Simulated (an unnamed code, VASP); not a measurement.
How long does HSE06 take for Ga3SbAs2?

The system is a crystal of composition Ga3SbAs2. A run at the HSE06 level (6 atoms, 4×4×4 k mesh) finished in 2.6 min in the unnamed code, on one NVIDIA H100 GPU and 2 threads of an AMD EPYC 7R13 (Zen 3).

Cell: 6 atoms, space group Imm2, edges of 7.129 Å, angles of 146.4°, 60° and 131.9°, 24.67 Å³ per atom. Single points with forces and stress, computed with the unnamed code. Settings: no spin polarisation.

Method  Basis        k mesh  Gap (eV)  Pressure (GPa)  Largest force (eV/Å)  Wall time  Hardware                                            Notes
PBE     PAW, 420 eV  8×8×8   0.07      2.4             0.034                 39 s       2 threads, AMD EPYC 7R13 (Zen 3)                    also bands on a path
r²SCAN  PAW, 500 eV  6×6×6   0.51      0.0             0.001                 32 s       2 threads, Arm Neoverse V1
HSE06   PAW, 420 eV  4×4×4   0.90      0.4             0.019                 2.6 min    1 × NVIDIA H100 + 2 threads, AMD EPYC 7R13 (Zen 3)  also bands on a path

No ratio to PBE is drawn for r²SCAN or HSE06, since the runs differ in hardware and settings.

The cell is the same as above. Single points with forces and stress, run with VASP 6.6.1. Settings: plane waves to 520 eV with PAW (As, Ga_d, Sb); no spin polarisation.

Method  k mesh  Gap (eV)  Pressure (GPa)  Largest force (eV/Å)  Hardware                                         Notes
PBE     8×8×8   0.07      2.6             0.036                 1 MPI rank, Intel Xeon 6975P-C (Granite Rapids)  also fields on a grid
r²SCAN  8×8×8   0.49      0.1             0.008                 1 MPI rank, AMD EPYC (Zen 5)
HSE06   4×4×4   0.91      0.1             0.064                 4 MPI ranks, AMD EPYC 9R45 (Zen 5)               PRECFOCK = Fast

The gap is 0.42 eV wider with r²SCAN than with PBE.

Starting cell: 6 atoms, space group Imm2, edges of 7.228 Å, angles of 146.4°, 60° and 131.8°, 25.69 Å³ per atom. Relaxation of cell and atoms, run with the unnamed code. Settings: plane waves to 500 eV with PAW; a 6×6×6 k mesh; no spin polarisation. r²SCAN took 1.7 min on 2 threads of an AMD EPYC 7R13 (Zen 3). Result: relaxed volume 24.67 Å³/atom, gap 0.51 eV.

The r²SCAN (unnamed code, relaxation) run was launched with:
    dft run input.yaml --threads 2 --pin off --max-ram 29491MiB --backend cpu --events-out ev --progress --plain --runs-dir out

Times are wall-clock times, each measured once on a shared host, where other jobs can slow it. Other jobs may have used the GPU too. The times of the unnamed code are those of a development build of December 2026. Gaps are read on the k mesh, which can miss the band edges. Results belong to these settings; their convergence is not shown here.
